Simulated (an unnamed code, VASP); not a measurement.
# What PBE and HSE06 cost for Si7HO16

The system is a supercell of composition Si7HO16 with a charge of −1 per cell. A run at the HSE06 level (24 atoms, 1×1×1 shifted k mesh) finished in 1.7 min in the unnamed code, on 8 threads of an Intel Xeon at 2.5 GHz (Skylake/Cascade Lake), building on an earlier run.

Cell: 24 atoms, edges of 8.726, 8.726 and 7.186 Å, angles of 65.7°, 65.7° and 48.6°, 15.27 Å³ per atom. Single points with forces, run with the unnamed code. Settings: a 1×1×1 shifted k mesh; spin-polarised; total moment held. Each run used 8 threads of an Intel Xeon at 2.5 GHz (Skylake/Cascade Lake).

| Method | Basis | Gap (eV) | Largest force (eV/Å) | Net moment (μB) | Wall time | Notes |
| --- | --- | --- | --- | --- | --- | --- |
| LDA | PAW (an earlier set), 420 eV | 0.33 | 0.704 | 2.00 | 7.9 s |  |
| PBE | PAW (an earlier set), 550 eV | 0.56 | 0.029 | 2.00 | 12 s |  |
| r²SCAN | PAW (an earlier set), 500 eV | 0.75 | 1.056 | 2.00 | 17 s |  |
| HSE06 | PAW (an earlier set), 420 eV | 1.55 | 1.604 | 2.00 | 1.7 min | started from an earlier run; also populations, field gradients and analysis of states |

No ratio to PBE is drawn for r²SCAN or HSE06, since the runs differ in settings. From LDA to HSE06 the gap goes from 0.33 to 1.55 eV. At one k point in this cell, the results of HSE06 may be off.

Cell: 24 atoms, edges of 8.726, 8.726 and 7.186 Å, angles of 65.7°, 65.7° and 48.6°, 15.27 Å³ per atom. Its atoms' positions may differ from those above. Single points with forces and stress, run with VASP 6.6.1. Settings: a 1×1×1 shifted k mesh; no spin polarisation; symmetry off.

| Method | Basis | Largest force (eV/Å) | Hardware | Notes |
| --- | --- | --- | --- | --- |
| PBE | PAW (H, O, Si), 520 eV | 0.143 | 1 MPI rank, AMD EPYC (Zen 5) |  |
| r²SCAN | PAW (H, O, Si), 580 eV | 0.401 | 1 MPI rank, Intel Xeon (Emerald Rapids) | also fields on a grid |
| HSE06 | PAW (H, O, Si), 520 eV | 0.806 | 1 MPI rank, Intel Xeon (Emerald Rapids) | PRECFOCK = Fast |

The HSE06 (unnamed code) run was launched with `dft run input.yaml --threads 8 --pin off --max-ram 19783MiB --backend cpu --events-out ev --progress --plain --runs-dir out`.

Each time is the wall time of a single run on a host shared with other jobs, which makes it rough. The times of the unnamed code are those of a development build of December 2026. With spin, its times can include a search for a lower state. Gaps lie between the cell's highest filled and lowest empty level on the k mesh. The 1×1×1 mesh is coarse, and a denser one would cost more. The results hold for the settings shown, and need not be converged.
